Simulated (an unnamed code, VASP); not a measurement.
# How long does r²SCAN take for RuAs2?

The system is a crystal of composition RuAs2. A relaxation of cell and atoms at the r²SCAN+rVV10 level (6 atoms, 6×6×6 k mesh) finished in 1.7 h in VASP, with 1 MPI rank on an AMD EPYC (Zen 5).

Starting cell: 6 atoms, space group Fddd, edges of 6.352, 5.456 and 4.670 Å, angles of 77.3°, 56.9° and 45.8°, 15.62 Å³ per atom. Relaxation of cell and atoms, computed with VASP 6.6.1. Settings: plane waves to 550 eV with PAW (As, Ru_pv); a 6×6×6 k mesh; no spin polarisation. r²SCAN+rVV10 took 1.7 h with 1 MPI rank on an AMD EPYC (Zen 5). Result: relaxed volume 15.89 Å³/atom, no gap.

The time of r²SCAN+rVV10 includes a first relaxation with PBE, which took 18 min.

Starting cell: 6 atoms, space group Fddd, edges of 6.354, 5.335 and 4.960 Å, angles of 76.1°, 54.6° and 49.3°, 16.87 Å³ per atom. Relaxation of cell and atoms, run with the unnamed code. Settings: plane waves to 420 eV with PAW; a 6×6×6 k mesh; no spin polarisation; PBEsol. Result: relaxed volume 15.62 Å³/atom, no gap.

Each step of the r²SCAN+rVV10 run was launched with `mpirun -np 1 vasp_std > vasp.out`.

Times are wall-clock times, each measured once on a host shared with other jobs, which makes it rough. The unnamed code was a development build of December 2026. The results hold for the settings shown, and need not be converged.
